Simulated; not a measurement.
# Cs2HfBr6 at 2 levels of theory: results, times and hardware

The system is a crystal of composition Cs2HfBr6. A relaxation of cell and atoms at the r²SCAN level (9 atoms, 4×4×4 k mesh) took 77 s, on 1 thread of an Arm Neoverse V2. Every run below took under five minutes.

Starting cell: 9 atoms, space group Fm-3m, edges of 7.753 Å, angles of 60°, 36.62 Å³ per atom. Relaxations of cell and atoms, computed with an electronic-structure code. Settings: a 4×4×4 k mesh; no spin polarisation.

| Method | Basis | Relaxed volume (Å³/atom) | Gap (eV) | Wall time | Hardware |
| --- | --- | --- | --- | --- | --- |
| PBE | PAW, 420 eV | 39.35 | 3.31 | 65 s | 1 thread, Intel Xeon Platinum 8488C (Sapphire Rapids) |
| r²SCAN | PAW, 500 eV | 36.67 | 3.68 | 77 s | 1 thread, Arm Neoverse V2 |

No ratio is drawn from the two times, since the runs differ in hardware and settings.

The r²SCAN run was launched with `dft run input.yaml --threads 1 --pin off --max-ram 2560MiB --backend cpu --events-out ev --progress --plain --runs-dir out`.

Times are wall-clock times, each measured once on a shared host, where other jobs can slow it. The times of the program are those of a development build of December 2026. Gaps are read on the k mesh, which can miss the band edges. Results belong to these settings; their convergence is not shown here.
